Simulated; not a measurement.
# Timings for C6H7NS: r²SCAN, CCSD(T) and more

C6H7NS (SMILES C=Cc1ccn(S)c1) has 15 atoms, and is taken here as neutral and with spin multiplicity 1. A run at the CCSD(T)/def2-SVP level (151 basis functions) needed 1.7 min, on 2 threads of an Intel Xeon at 2.5 GHz (Skylake/Cascade Lake). Every run below took under five minutes.

Neighbour distances include: N–S 1.72 Å, C–N 1.38 to 1.39 Å, C–C 1.34 to 1.46 Å, S–H 1.36 Å. Single points, run with an electronic-structure code. Each run used 2 threads of an Intel Xeon at 2.5 GHz (Skylake/Cascade Lake).

| Method | Basis | Energy (hartree) | Correlation energy (hartree) | Wall time | Notes |
| --- | --- | --- | --- | --- | --- |
| MP2 | def2-TZVPP (357 functions) | −684.65525 | −1.33394 | 48 s | 12 frozen orbitals |
| CCSD(T) | def2-SVP (151 functions) | −684.05676 | −1.18871 | 1.7 min | 12 frozen orbitals |

No cost ratio is given, since the runs differ in settings.

Another geometry was used too. Neighbour distances include: N–S 1.70 Å, C–N 1.36 to 1.37 Å, C–C 1.33 to 1.45 Å, S–H 1.35 Å. Single point, computed with an electronic-structure code. Settings: def2-SVP (151 functions); no search from other starts. r²SCAN-D4 took 5.7 s on 2 threads of an Intel Xeon at 2.5 GHz (Skylake/Cascade Lake). Result: energy −685.21106 hartree, HOMO–LUMO gap 4.01 eV.

The CCSD(T)/def2-SVP run was launched with `dft run input.yaml --threads 2 --pin off --max-ram 5220MiB --events-out events.jsonl --progress --plain --runs-dir runs`.

Each time is the wall time of a single run on a host shared with other jobs, which makes it rough. The times of the program are those of a development build of December 2026. Unless noted, its times include a search for a lower state from other starts. Results belong to these settings; their convergence is not shown here.
